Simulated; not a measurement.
Mg23BiF48: results and run times by method

The system is a supercell of composition Mg23BiF48 with a charge of +1 per cell. A run at the HSE06 level (72 atoms, 1×1×1 shifted k mesh) finished in 14 s, on one NVIDIA GB200 GPU and 8 threads of an Arm Neoverse V2.

Cell: 72 atoms, edges of 9.277, 9.277 and 9.187 Å, angles of 90°, 10.98 Å³ per atom. Single point with forces, populations and analysis of states, run with an electronic-structure code. Settings: plane waves to 420 eV with PAW; a 1×1×1 shifted k mesh; no spin polarisation; symmetry off. HSE06 took 14 s on one NVIDIA GB200 GPU and 8 threads of an Arm Neoverse V2. Result: gap 7.40 eV, largest force 0.104 eV/Å.

Starting cell: 72 atoms, edges of 9.277, 9.277 and 9.187 Å, angles of 90°, 10.98 Å³ per atom. Its atoms' positions may differ from those above. Relaxation of the atoms, run with an electronic-structure code. Further output: populations. Settings: plane waves to 420 eV with PAW; a 1×1×1 shifted k mesh; no spin polarisation; symmetry off. PBEsol took 4.5 s on one NVIDIA GB200 GPU and 8 threads of an Arm Neoverse V2. Result: gap 5.80 eV.

The HSE06 run was launched with:
    dft run in.yaml --threads 8 --pin off --max-ram 118750MiB --runs-dir r --events-out ev --progress --plain --backend cuda --devices 0, --max-vram 170GiB

Times are wall-clock times, each measured once on a host shared with other jobs, which makes it rough. Other jobs may have used the GPU too. The times of the program are those of a development build of December 2026. Gaps lie between the cell's highest filled and lowest empty level on the k mesh. The results hold for the settings shown, and need not be converged.
